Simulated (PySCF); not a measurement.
# Timings for C3H9AlFN: HCTH407 and PBE0

C3H9AlFN has 15 atoms, and is taken here as neutral and with spin multiplicity 1. An NMR calculation at the PBE0/aug-cc-pVDZ level (223 basis functions) finished in 26 s in PySCF, on 1 thread of an AMD EPYC 9R14 (Zen 4). Every run below took under a minute.

Neighbour distances include: Al–F 1.88 Å, Al–N 2.07 Å, Al–C 2.04 Å, C–F 1.53 Å. NMR calculations, run with PySCF 2.14.0 (with in-house routines). Settings: density fitting. Hardware for each run: 1 thread of an AMD EPYC 9R14 (Zen 4).
- HCTH407 (pcSseg-1, 154 functions; continuum solvent, acetone): 10 s; mean C shielding 58.7 ppm, mean H shielding 27.59 ppm, HOMO–LUMO gap 4.26 eV
- PBE0 (aug-cc-pVDZ, 223 functions; also fields on a grid): 26 s; mean C shielding 74.9 ppm, mean H shielding 27.62 ppm, HOMO–LUMO gap 5.46 eV

No cost ratio is given, since the runs differ in settings.

Each time is the wall time of a single run on a host shared with other jobs, which makes it rough. The results hold for the settings shown, and need not be converged.
